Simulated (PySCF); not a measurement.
# C8H4F4O2 at 2 levels of theory: results, times and hardware

C8H4F4O2 (SMILES O=C(O)c1cccc(C(F)(F)F)c1F) has 18 atoms, and is taken here as neutral and with spin multiplicity 1. An NMR calculation at the PBE0/pcSseg-1 level (258 basis functions) needed 2.2 min in PySCF, on 1 thread of an AMD EPYC.

Neighbour distances include: C–F 1.32 to 1.34 Å, C–O 1.21 to 1.33 Å, C–C 1.39 to 1.51 Å, O–H 0.97 Å. NMR calculation, computed with PySCF 2.14.0 (with in-house routines). Settings: pcSseg-1 (258 functions); density fitting; continuum solvent, dichloromethane. PBE0 took 2.2 min on 1 thread of an AMD EPYC. Result: mean C shielding 43.7 ppm, mean H shielding 23.25 ppm, HOMO–LUMO gap 6.00 eV.

Neighbour distances include: C–F 1.32 to 1.34 Å, C–O 1.21 to 1.33 Å, C–C 1.39 to 1.51 Å, O–H 0.97 Å. Single point, computed with PySCF 2.14.0 (with in-house routines). Settings: ma-def2-SVP (272 functions); density fitting. ωB97X-D3(BJ) took 30 s on 1 thread of an Arm Neoverse V2. Result: energy −856.68613 hartree, HOMO–LUMO gap 10.18 eV, dipole 2.12 D.

Each time is the wall time of a single run on a host shared with other jobs, which makes it rough. The results hold for the settings shown, and need not be converged.
